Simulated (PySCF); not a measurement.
# What OPBE and PBE0 cost for C6H11P

C6H11P (SMILES C#CCPCCC) has 18 atoms, and is taken here as neutral and with spin multiplicity 1. A TDDFT calculation at the PBE0/def2-SVPD level (232 basis functions) finished in 38 s in PySCF, on 1 thread of an Arm Neoverse V1. Every run below took under a minute.

Neighbour distances: C–P 1.86 to 1.88 Å, C–C 1.20 to 1.53 Å, P–H 1.41 Å, C–H 1.05 to 1.09 Å. TDDFT calculations with polarisability, computed with PySCF 2.14.0 (with in-house routines). Settings: density fitting. Each one ran with 1 thread of an Arm Neoverse V1.

| Method | Basis | Lowest singlet excitation (eV) | HOMO–LUMO gap (eV) | Wall time | Notes |
| --- | --- | --- | --- | --- | --- |
| OPBE | pcseg-1 (157 functions) | 5.93 | 5.71 | 30 s | 6 singlets and 2 triplets |
| PBE0 | def2-SVPD (232 functions) | 6.24 | 7.40 | 38 s | 6 singlets |

No cost ratio is given, since the runs differ in settings.

Each time is the wall time of a single run on a host shared with other jobs, which makes it rough. The results hold for the settings shown, and need not be converged.
